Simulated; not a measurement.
# How long does PBE0 take for C26H20?

C26H20 (SMILES c1ccc(C(=C(c2ccccc2)c2ccccc2)c2ccccc2)cc1) has 46 atoms, and is taken here as neutral and with spin multiplicity 3, which need not be its ground state. A run at the PBE0-D4/def2-TZVP level (926 basis functions) needed 17 s, on one NVIDIA H100 GPU and 2 threads of an AMD EPYC 7R13 (Zen 3).

Neighbour distances: C–C 1.37 to 1.49 Å, C–H 1.09 Å. Single points, computed with an electronic-structure code. Settings: def2-TZVP (926 functions); unrestricted; no search from other starts; density fitting. Each one ran with one NVIDIA H100 GPU and 2 threads of an AMD EPYC 7R13 (Zen 3).

| Method | Energy (hartree) | Wall time | Notes |
| --- | --- | --- | --- |
| PBE-D4 | −1001.83398 | 13 s | started from an earlier run |
| PBE0-D4 | −1001.91460 | 17 s |  |

No cost ratio is given, since the runs differ in settings.

The PBE0-D4 run was launched with `dft run in.yaml --threads 2 --pin off --events-out ev --progress --plain --max-ram 32768MiB --backend cuda --devices 0, --max-vram 18GiB`.

Each time is the wall time of a single run on a host shared with other jobs, which makes it rough. Other jobs may have used the GPU too. The program was a development build of December 2026, and later builds may differ in speed. Results belong to these settings; their convergence is not shown here.
